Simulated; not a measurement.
CH7NSi: results and run times by method

CH7NSi has 10 atoms, and is taken here as neutral and with spin multiplicity 1. A run at the CCSD(T)/def2-TZVPP level (202 basis functions) took 28 s, on 2 threads of an Intel Xeon Platinum 8375C (Ice Lake).

Neighbour distances include: Si–N 2.01 Å, C–N 1.47 Å, Si–H 1.53 Å, N–H 1.01 to 1.02 Å. Single points, computed with an electronic-structure code. Hardware for each run: 2 threads of an Intel Xeon Platinum 8375C (Ice Lake).

Method     Basis                       Energy (hartree)  Correlation energy (hartree)  HOMO–LUMO gap (eV)  Wall time  Notes
LDA        def2-TZVPP (202 functions)  −384.53661        –                             –                   1.1 s
PBE-D4     def2-TZVPP (202 functions)  −386.28761        –                             –                   1.6 s
B97M-V     def2-TZVPP (202 functions)  −386.48163        –                             –                   7.0 s
r²SCAN-D4  def2-TZVPP (202 functions)  −386.47538        –                             –                   2.7 s
HF         STO-3G (26 functions)       −380.74308        –                             –                   0.10 s
B3LYP-D4   def2-TZVPP (202 functions)  −386.60443        –                             –                   1.9 s
PBE0-D4    def2-TZVPP (202 functions)  −386.32867        –                             4.91                2.1 s
ωB97M-V    def2-TZVPP (202 functions)  −386.48458        –                             –                   6.0 s
B2PLYP     def2-TZVPP (202 functions)  −386.35406        –                             –                   4.2 s      7 frozen orbitals
MP2        def2-QZVPP (394 functions)  −385.90245        −0.56364                      –                   15 s       7 frozen orbitals
RPA@PBE    def2-TZVPP (202 functions)  −386.21739        −0.92766                      –                   3.7 s      7 frozen orbitals
CCSD(T)    def2-TZVPP (202 functions)  −385.92001        −0.59478                      –                   28 s       7 frozen orbitals

With matching settings and hardware, B2PLYP/def2-TZVPP took about 2.6 times as long as PBE-D4/def2-TZVPP, RPA@PBE/def2-TZVPP about 2.2 times and CCSD(T)/def2-TZVPP about 17 times. No ratio to PBE-D4/def2-TZVPP is drawn for MP2/def2-QZVPP, since the runs differ in settings.

The CCSD(T)/def2-TZVPP run was launched with:
    dft run in.yaml --threads 2 --pin off --events-out ev --progress --plain --max-ram 4352MiB

Times are wall-clock times, each measured once on a shared host, where other jobs can slow it. The program was a development build of December 2026, and later builds may differ in speed. Unless noted, its times include a search for a lower state from other starts. The results hold for the settings shown, and need not be converged.
